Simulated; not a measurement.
# What PBE and PBE0 cost for Ga5As4

Ga5As4 has 9 atoms, and is taken here with a charge of −1 and with spin multiplicity 1. A run at the PBE0-D4/def2-TZVP level (432 basis functions) finished in 86 s, on 6 threads of an Intel Xeon at 2.5 GHz.

Neighbour distances: As–As 2.41 to 2.58 Å, Ga–As 2.49 to 2.95 Å, Ga–Ga 2.53 to 2.75 Å. Single points, computed with an electronic-structure code. Settings: def2-TZVP (432 functions); no search from other starts. Hardware for each run: 6 threads of an Intel Xeon at 2.5 GHz.
- PBE-D4 (started from an earlier run): 25 s; energy −18565.40614 hartree, HOMO–LUMO gap 0.71 eV
- r²SCAN-D4 (started from an earlier run): 53 s; energy −18568.05575 hartree, HOMO–LUMO gap 0.84 eV
- PBE0-D4: 86 s; energy −18565.81856 hartree, HOMO–LUMO gap 1.87 eV

No ratio to PBE-D4 is drawn for r²SCAN-D4 or PBE0-D4, because of different settings or a start from an earlier run.

The PBE0-D4 run was launched with `dft run in.yaml --threads 6 --pin off --events-out ev --progress --plain --max-ram 7833MiB`.

Each time is the wall time of a single run on a shared host, where other jobs can slow it. The program was a development build of December 2026, and later builds may differ in speed. The results hold for the settings shown, and need not be converged.
